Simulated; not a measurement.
# C4H8N2: results and run times by method

C4H8N2 (SMILES C=CC(N)=CN) has 14 atoms, and is taken here as neutral and with spin multiplicity 1. A run at the CCSD(T)/def2-SVP level (124 basis functions) needed 61 s, on 2 threads of an AMD EPYC (Zen 3).

Neighbour distances: C–N 1.40 to 1.42 Å, C–C 1.35 to 1.46 Å, N–H 1.02 Å, C–H 1.09 to 1.10 Å. Single points, run with an electronic-structure code. Hardware for each run: 2 threads of an AMD EPYC (Zen 3).

| Method | Basis | Energy (hartree) | Correlation energy (hartree) | Wall time | Notes |
| --- | --- | --- | --- | --- | --- |
| MP2 | def2-TZVPP (298 functions) | −266.15795 | −1.07608 | 27 s | 6 frozen orbitals |
| CCSD(T) | def2-SVP (124 functions) | −265.74458 | −0.96371 | 61 s | 6 frozen orbitals |

No ratio is drawn from the two times, since the runs differ in settings.

Another geometry was used too. Neighbour distances: C–N 1.39 to 1.41 Å, C–C 1.33 to 1.45 Å, N–H 1.01 Å, C–H 1.08 Å. Single point, run with an electronic-structure code. Settings: def2-SVP (124 functions); no search from other starts. r²SCAN-D4 took 6.0 s on 2 threads of an AMD EPYC (Zen 3). Result: energy −266.34563 hartree, HOMO–LUMO gap 3.08 eV.

The CCSD(T)/def2-SVP run was launched with `dft run input.yaml --threads 2 --pin off --max-ram 5220MiB --events-out events.jsonl --progress --plain --runs-dir runs`.

Times are wall-clock times, each measured once on a host shared with other jobs, which makes it rough. The program was a development build of December 2026, and later builds may differ in speed. Unless noted, its times include a search for a lower state from other starts. Results belong to these settings; their convergence is not shown here.
